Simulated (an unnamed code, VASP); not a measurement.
# NaScS2 at 5 levels of theory: results, times and hardware

The system is a crystal of composition NaScS2. A run at the HSE06 level (4 atoms, 4×4×4 k mesh) needed 53 s in the unnamed code, on 2 threads of an Arm Neoverse V1.

Cell: 4 atoms, space group P4/mmm, edges of 3.830, 3.830 and 5.180 Å, angles of 90°, 19.00 Å³ per atom. Single points with forces, stress and bands on a path, run with the unnamed code. Settings: no spin polarisation. Each one ran with 2 threads of an Arm Neoverse V1.

| Method | Basis | k mesh | Gap (eV) | Pressure (GPa) | Wall time | Notes |
| --- | --- | --- | --- | --- | --- | --- |
| PBE | PAW, 420 eV | 6×6×6 | 0.10 | 1.0 | 3.6 s | also fields on a grid |
| r²SCAN | PAW, 500 eV | 6×6×6 | 0.36 | 0.0 | 6.2 s |  |
| HSE06 | PAW, 420 eV | 4×4×4 | 0.95 | −0.3 | 53 s | also fields on a grid |
| PBE0 | PAW, 420 eV | 4×4×4 | 1.65 | −0.4 | 55 s |  |

No ratio to PBE is drawn for r²SCAN, HSE06 or PBE0, since the runs differ in settings.

The starting cell is the same as above. Relaxation of cell and atoms, computed with VASP 6.6.1. Settings: plane waves to 500 eV with PAW (Na_pv, S, Sc_sv); a 4×4×4 k mesh; no spin polarisation; HSE06. Result: relaxed volume 18.99 Å³/atom, gap 0.97 eV.

Starting cell: 4 atoms, space group P4/mmm, edges of 3.848, 3.848 and 5.200 Å, angles of 90°, 19.25 Å³ per atom. Relaxations of cell and atoms, computed with the unnamed code. Settings: a 6×6×4 k mesh; no spin polarisation. Each run used 2 threads of an Arm Neoverse V1.

| Method | Basis | Relaxed volume (Å³/atom) | Gap (eV) | Wall time | Notes |
| --- | --- | --- | --- | --- | --- |
| LDA | PAW, 420 eV | 17.84 | none | 7.5 s | also fields on a grid |
| r²SCAN | PAW, 500 eV | 19.00 | 0.35 | 13 s |  |

No ratio is drawn from the two times, since the runs differ in settings.

The HSE06 (unnamed code) run was launched with `dft run input.yaml --threads 2 --pin off --max-ram 2211MiB --backend cpu --events-out ev --progress --plain --runs-dir out`.

Times are wall-clock times, each measured once on a host shared with other jobs, which makes it rough. The times of the unnamed code are those of a development build of December 2026. Gaps are read on the k mesh, which can miss the band edges. Results belong to these settings; their convergence is not shown here.
